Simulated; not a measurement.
# C2H4Ga2: results and run times by method

C2H4Ga2 has 8 atoms, and is taken here as neutral and with spin multiplicity 1. A run at the r²SCAN-D4/def2-SVP level (112 basis functions) needed 1.2 s, on 2 threads of an Intel Xeon 6975P-C (Granite Rapids).

Neighbour distances: Ga–C 2.16 Å, C–C 1.34 Å, C–H 1.09 to 1.10 Å. No bond of normal length joins C2H3Ga, Ga and H, which come within 1.92 Å. Single points, computed with an electronic-structure code. Hardware for each run: 2 threads of an Intel Xeon 6975P-C (Granite Rapids).
- r²SCAN-D4 (def2-SVP, 112 functions; no search from other starts): 1.2 s; energy −3927.61467 hartree, HOMO–LUMO gap 2.24 eV
- HF (STO-3G, 50 functions): 1.6 s; energy −3878.64786 hartree

No cost ratio is given, since the runs differ in settings.

The r²SCAN-D4/def2-SVP run was launched with `dft run input.yaml --threads 2 --pin off --max-ram 4350MiB --events-out events.jsonl --progress --plain --runs-dir runs`.

Times are wall-clock times, each measured once on a host shared with other jobs, which makes it rough. The program was a development build of December 2026, and later builds may differ in speed. Unless noted, its times include a search for a lower state from other starts. Results belong to these settings; their convergence is not shown here.
